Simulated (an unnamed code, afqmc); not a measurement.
What PBE and CCSDT(Q) cost for GeSi

GeSi has 2 atoms, and is taken here with a charge of −1 and with spin multiplicity 2. A run at the CCSDT(Q)/aug-cc-pVTZ level (109 basis functions) needed 53 s in the unnamed code, on one NVIDIA H100 GPU and 2 threads of an AMD EPYC 7R13 (Zen 3).

Neighbour distances: Ge–Si 2.46 Å. Single points, run with the unnamed code.

Method    Basis                        Energy (hartree)  Correlation energy (hartree)  Wall time  Hardware                                            Notes
LDA       aug-cc-pVTZ (109 functions)  −2362.20569       –                             5.5 s      1 × NVIDIA H100 + 2 threads, AMD EPYC 7R13 (Zen 3)  unrestricted
PBE       aug-cc-pVTZ (109 functions)  −2366.05675       –                             6.5 s      1 × NVIDIA H100 + 2 threads, AMD EPYC 7R13 (Zen 3)  unrestricted
r²SCAN    aug-cc-pVTZ (109 functions)  −2366.47242       –                             8.5 s      1 × NVIDIA H100 + 2 threads, AMD EPYC 7R13 (Zen 3)  unrestricted; also forces
HF        aug-cc-pVTZ (109 functions)  −2364.30985       –                             31 s       1 thread, AMD EPYC 7R13 (Zen 3)                     unrestricted
B3LYP     aug-cc-pVTZ (109 functions)  −2366.57864       –                             5.5 s      1 × NVIDIA H100 + 2 threads, AMD EPYC 7R13 (Zen 3)  unrestricted
PBE0      aug-cc-pVTZ (109 functions)  −2366.12503       –                             5.5 s      1 × NVIDIA H100 + 2 threads, AMD EPYC 7R13 (Zen 3)  unrestricted; also forces
ωB97M-V   aug-cc-pVTZ (109 functions)  −2366.37060       –                             16 s       1 × NVIDIA H100 + 2 threads, AMD EPYC 7R13 (Zen 3)  unrestricted; also forces
B2PLYP    aug-cc-pVTZ (109 functions)  −2365.97759       –                             7.5 s      1 × NVIDIA H100 + 2 threads, AMD EPYC 7R13 (Zen 3)  19 frozen orbitals; unrestricted
MP2       def2-SVP (50 functions)      −2364.21277       −0.34370                      31 s       1 thread, Intel Xeon at 2.5 GHz                     no frozen orbitals; restricted open-shell; also forces
RPA@PBE   aug-cc-pVTZ (109 functions)  −2364.64168       −0.37830                      8.0 s      1 × NVIDIA H100 + 2 threads, AMD EPYC 7R13 (Zen 3)  19 frozen orbitals; unrestricted
CCSD(T)   aug-cc-pVTZ (109 functions)  −2364.53636       −0.24489                      62 s       1 × NVIDIA H100 + 2 threads, AMD EPYC 7R13 (Zen 3)  19 frozen orbitals; restricted open-shell; also forces
CCSDT(Q)  aug-cc-pVTZ (109 functions)  −2364.53972       −0.24825                      53 s       1 × NVIDIA H100 + 2 threads, AMD EPYC 7R13 (Zen 3)  19 frozen orbitals; restricted open-shell

No ratio to PBE/aug-cc-pVTZ is drawn for the higher levels, because of different hardware or settings or searches for a lower state. The highest filled level lies above zero in at least one run, where the extra charge is then held only by the finite basis. ⟨S²⟩ of the unrestricted determinant reaches 2.28, against 0.75 for a pure spin state. CCSDT(Q)/aug-cc-pVTZ lies 3.36 millihartree below CCSD(T)/aug-cc-pVTZ. A busy host probably lengthened the run of MP2/def2-SVP.

Another geometry was used too. Neighbour distances: Ge–Si 2.01 Å. The geometry need not be a minimum. Single point, computed with afqmc (an in-house AFQMC program). Settings: aug-cc-pVDZ (63 functions); unrestricted; 9 correlated electrons; integrals made beforehand. AFQMC/HF (phaseless, with the HF trial state; statistical error 2.17 millihartree) result: energy −2364.40976 hartree.

The CCSDT(Q)/aug-cc-pVTZ run was launched with:
    dft run in.yaml --threads 2 --pin off --events-out ev --progress --plain --max-ram 16896MiB --backend cuda --devices 0, --max-vram 18GiB

Times are wall-clock times, each measured once on a shared host, where other jobs can slow it. Other jobs may have used the GPU too. The unnamed code was a development build of December 2026, and later builds may differ in speed. Unless noted, its times include a search for a lower state from other starts. Results belong to these settings; their convergence is not shown here.
